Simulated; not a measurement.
# The cost of calculations on C8H13Cl3SiTi

C8H13Cl3SiTi has 26 atoms, and is taken here as neutral and with spin multiplicity 3, which need not be its ground state. A run at the PBE0-D4/def2-SVP level (280 basis functions) finished in 97 s, on 4 threads of an Arm Neoverse V2. Every run below took under five minutes.

Neighbour distances include: Ti–Cl 2.21 to 2.22 Å, Ti–C 2.32 to 2.35 Å, Si–C 1.87 to 1.90 Å, C–C 1.41 to 1.43 Å. Single points, computed with an electronic-structure code. Settings: def2-SVP (280 functions); unrestricted; no search from other starts. Each one ran with 4 threads of an Arm Neoverse V2.

| Method | Energy (hartree) | Wall time | Notes |
| --- | --- | --- | --- |
| PBE-D4 | −2830.24018 | 62 s | started from an earlier run |
| r²SCAN-D4 | −2831.26364 | 2.5 min | started from an earlier run |
| PBE0-D4 | −2830.44298 | 97 s |  |

No ratio to PBE-D4 is drawn for r²SCAN-D4 or PBE0-D4, because of different settings or a start from an earlier run.

The PBE0-D4 run was launched with `dft run in.yaml --threads 4 --pin off --events-out ev --progress --plain --max-ram 6963MiB`.

Each time is the wall time of a single run on a shared host, where other jobs can slow it. The program was a development build of December 2026, and later builds may differ in speed. The results hold for the settings shown, and need not be converged.
